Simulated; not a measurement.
# What PBE and HSE06 cost for NbSn7O16

The system is a supercell of composition NbSn7O16 with a charge of +1 per cell. A run at the HSE06 level (24 atoms, 1×1×1 shifted k mesh) needed 6.2 s, on 8 threads of an AMD EPYC 9R45 (Zen 5), building on an earlier run.

Cell: 24 atoms, edges of 6.827, 6.827 and 6.476 Å, angles of 90°, 12.58 Å³ per atom. Single points with forces, computed with an electronic-structure code. Settings: a 1×1×1 shifted k mesh; no spin polarisation.

| Method | Basis | Gap (eV) | Largest force (eV/Å) | Wall time | Hardware | Notes |
| --- | --- | --- | --- | --- | --- | --- |
| PBE | PAW (an earlier set), 550 eV | 2.48 | 0.018 | 1.1 s | 8 threads, AMD EPYC 9R45 (Zen 5) |  |
| r²SCAN | PAW (an earlier set), 500 eV | 2.95 | 0.174 | 1.4 s | 8 threads, AMD EPYC 9R45 (Zen 5) |  |
| HSE06 | PAW (an earlier set), 420 eV | 4.19 | 0.179 | 6.2 s | 8 threads, AMD EPYC 9R45 (Zen 5) | started from an earlier run; also populations and analysis of states |
| HSE06 | PAW (an earlier set), 420 eV | 4.19 | 0.179 | 8.8 s | 1 × NVIDIA H100 + 2 threads, AMD EPYC 7R13 (Zen 3) | started from an earlier run; also populations and analysis of states |

No ratio to PBE is drawn for r²SCAN, HSE06 (CPU) or HSE06 (GPU), since the runs differ in hardware or settings.

The HSE06 (CPU) run was launched with `dft run input.yaml --threads 8 --pin off --max-ram 19783MiB --backend cpu --events-out ev --progress --plain --runs-dir out`.

Times are wall-clock times, each measured once on a shared host, where other jobs can slow it. Other jobs may have used the GPU too. The program was a development build of December 2026, and later builds may differ in speed. Gaps lie between the cell's highest filled and lowest empty level on the k mesh. The 1×1×1 mesh is coarse, and a denser one would cost more. Results belong to these settings; their convergence is not shown here.
